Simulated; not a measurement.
# Timings for Bi6O: PBE and r²SCAN

The system is a crystal of composition Bi6O. A run at the r²SCAN level (7 atoms, 6×6×6 k mesh) needed 29 s, on 1 thread of an Intel Xeon Platinum 8488C (Sapphire Rapids).

Cell: 7 atoms, space group P-31m, edges of 6.210, 6.210 and 5.851 Å, angles of 90°, 90° and 120°, 27.92 Å³ per atom. Single points with forces and stress, computed with an electronic-structure code. Settings: a 6×6×6 k mesh; no spin polarisation. Hardware for each run: 1 thread of an Intel Xeon Platinum 8488C (Sapphire Rapids).
- PBE (plane waves to 420 eV with PAW; also bands on a path, DOS, Bader charges, populations and fields on a grid): 2.0 min; no gap, pressure 0.0 GPa, largest force 0.001 eV/Å
- r²SCAN (plane waves to 500 eV with PAW): 29 s; no gap, pressure −1.1 GPa, largest force 0.122 eV/Å

No cost ratio is given, since the runs differ in settings.

The r²SCAN run was launched with `dft run input.yaml --threads 1 --pin off --max-ram 2560MiB --backend cpu --events-out ev --progress --plain --runs-dir out`.

Each time is the wall time of a single run on a shared host, where other jobs can slow it. The program was a development build of December 2026, and later builds may differ in speed. The results hold for the settings shown, and need not be converged.
